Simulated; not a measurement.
# CHAlS2 at 2 levels of theory: results, times and hardware

CHAlS2 (SMILES C1=[S+][AlH-2][S+]=1) has 5 atoms, and is taken here as neutral and with spin multiplicity 1. A run at the r²SCAN-D4/def2-SVP level (73 basis functions) finished in 3.9 s, on 1 thread of an Intel Xeon at 2.5 GHz (Skylake/Cascade Lake). Every run below took under ten seconds.

Neighbour distances: Al–S 2.22 Å, C–S 1.74 Å, Al–H 1.52 Å. Single points, computed with an electronic-structure code. Hardware for each run: 1 thread of an Intel Xeon at 2.5 GHz (Skylake/Cascade Lake).
- r²SCAN-D4 (def2-SVP, 73 functions; no search from other starts): 3.9 s; energy −1077.02542 hartree
- HF (STO-3G, 33 functions): 0.71 s; energy −1063.28971 hartree

No cost ratio is given, since the runs differ in settings.

The r²SCAN-D4/def2-SVP run was launched with `dft run input.yaml --threads 1 --pin off --max-ram 2610MiB --events-out events.jsonl --progress --plain --runs-dir runs`.

Each time is the wall time of a single run on a shared host, where other jobs can slow it. The times of the program are those of a development build of December 2026. Unless noted, its times include a search for a lower state from other starts. The results hold for the settings shown, and need not be converged.
